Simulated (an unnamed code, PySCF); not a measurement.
C3H5BN2O2 at 4 levels of theory: results, times and hardware

C3H5BN2O2 (SMILES OB(O)c1c[nH]cn1) has 13 atoms, and is taken here as neutral and with spin multiplicity 1. A run at the CCSD(T)/def2-SVP level (137 basis functions) finished in 29 s in the unnamed code, on 4 threads of an Arm Neoverse V2.

Neighbour distances include: C–N 1.31 to 1.39 Å, B–O 1.37 to 1.38 Å, C–C 1.39 Å, B–C 1.55 Å. Single points, run with the unnamed code. Hardware for each run: 4 threads of an Arm Neoverse V2.

Method   Basis                       Energy (hartree)  Correlation energy (hartree)  Wall time  Notes
MP2      def2-TZVPP (318 functions)  −401.54246        −1.44270                      7.8 s      8 frozen orbitals
CCSD(T)  def2-SVP (137 functions)    −400.87160        −1.23773                      29 s       8 frozen orbitals

No cost ratio is given, since the runs differ in settings.

Another geometry was used too. Neighbour distances include: B–O 1.35 to 1.36 Å, C–N 1.30 to 1.38 Å, C–C 1.37 Å, B–C 1.56 Å. TDDFT calculation with polarisability, run with PySCF 2.14.0 (with in-house routines). Settings: def2-SVPD (206 functions); density fitting; PBE0 (6 singlets and 2 triplets). Result: lowest singlet excitation 6.11 eV, HOMO–LUMO gap 6.99 eV.

Another geometry was used too. Neighbour distances include: C–N 1.30 to 1.37 Å, B–O 1.35 to 1.37 Å, C–C 1.38 Å, B–C 1.56 Å. Single point, computed with the unnamed code. Settings: def2-SVP (137 functions); no search from other starts. r²SCAN-D4 took 1.8 s on 4 threads of an Arm Neoverse V2. Result: energy −401.73017 hartree.

The CCSD(T)/def2-SVP run was launched with:
    dft run input.yaml --threads 4 --pin off --max-ram 7830MiB --events-out events.jsonl --progress --plain --runs-dir runs

Times are wall-clock times, each measured once on a host shared with other jobs, which makes it rough. The times of the unnamed code are those of a development build of December 2026. Unless noted, its times include a search for a lower state from other starts. The results hold for the settings shown, and need not be converged.
